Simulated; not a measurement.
# CH6GeO3 at 2 levels of theory: results, times and hardware

CH6GeO3 has 11 atoms, and is taken here with a charge of −1 and with spin multiplicity 2. A run at the PBE0/def2-SVPD level (175 basis functions) took 3.6 s, on 2 threads of an Intel Xeon 6975P-C (Granite Rapids). Every run below took under ten seconds.

Neighbour distances: Ge–O 1.77 Å, Ge–C 1.92 Å, O–H 0.96 Å, C–H 1.10 Å. Single point, computed with an electronic-structure code. Settings: def2-SVPD (175 functions); unrestricted; no search from other starts. PBE0 took 3.6 s on 2 threads of an Intel Xeon 6975P-C (Granite Rapids). Result: energy −2343.46613 hartree.

Another geometry was used too. Neighbour distances: Ge–O 1.77 Å, Ge–C 1.92 Å, O–H 0.96 Å, C–H 1.09 Å. Single point, computed with an electronic-structure code. Settings: def2-mTZVPP (157 functions); unrestricted; no search from other starts; density fitting. revPBE-D3(BJ) took 2.9 s on 4 threads of an AMD EPYC 7R43 (Zen 3). Result: energy −2344.26668 hartree.

The PBE0/def2-SVPD run was launched with `dft run input.yaml --threads 2 --pin off --max-ram 5220MiB --events-out events.jsonl --progress --plain --runs-dir runs`.

Each time is the wall time of a single run on a host shared with other jobs, which makes it rough. The times of the program are those of a development build of December 2026. Results belong to these settings; their convergence is not shown here.
